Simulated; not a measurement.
# How long does CCSD(T) take for C6H8NO?

C6H8NO (SMILES COc1cc[nH+]cc1) has 16 atoms, and is taken here with a charge of +1 and with spin multiplicity 1. A run at the CCSD(T)/def2-SVP level (152 basis functions) took 79 s, on 2 threads of an Intel Xeon at 2.7 GHz. Every run below took under five minutes.

Neighbour distances include: C–O 1.32 to 1.44 Å, C–N 1.36 Å, C–C 1.38 to 1.43 Å, N–H 1.03 Å. Single points, run with an electronic-structure code. Each one ran with 2 threads of an Intel Xeon at 2.7 GHz.

| Method | Basis | Energy (hartree) | Correlation energy (hartree) | Wall time | Notes |
| --- | --- | --- | --- | --- | --- |
| MP2 | def2-TZVPP (360 functions) | −362.47327 | −1.37477 | 29 s | 8 frozen orbitals |
| CCSD(T) | def2-SVP (152 functions) | −361.91607 | −1.22313 | 79 s | 8 frozen orbitals |

No cost ratio is given, since the runs differ in settings.

Another geometry was used too. Neighbour distances include: C–O 1.30 to 1.42 Å, C–N 1.34 to 1.35 Å, C–C 1.36 to 1.42 Å, N–H 1.02 Å. Single point, run with an electronic-structure code. Settings: def2-SVP (152 functions); no search from other starts. r²SCAN-D4 took 2.6 s on 2 threads of an Intel Xeon at 2.7 GHz. Result: energy −362.72249 hartree.

The CCSD(T)/def2-SVP run was launched with `dft run input.yaml --threads 2 --pin off --max-ram 5220MiB --events-out events.jsonl --progress --plain --runs-dir runs`.

Times are wall-clock times, each measured once on a shared host, where other jobs can slow it. The times of the program are those of a development build of December 2026. Unless noted, its times include a search for a lower state from other starts. Results belong to these settings; their convergence is not shown here.
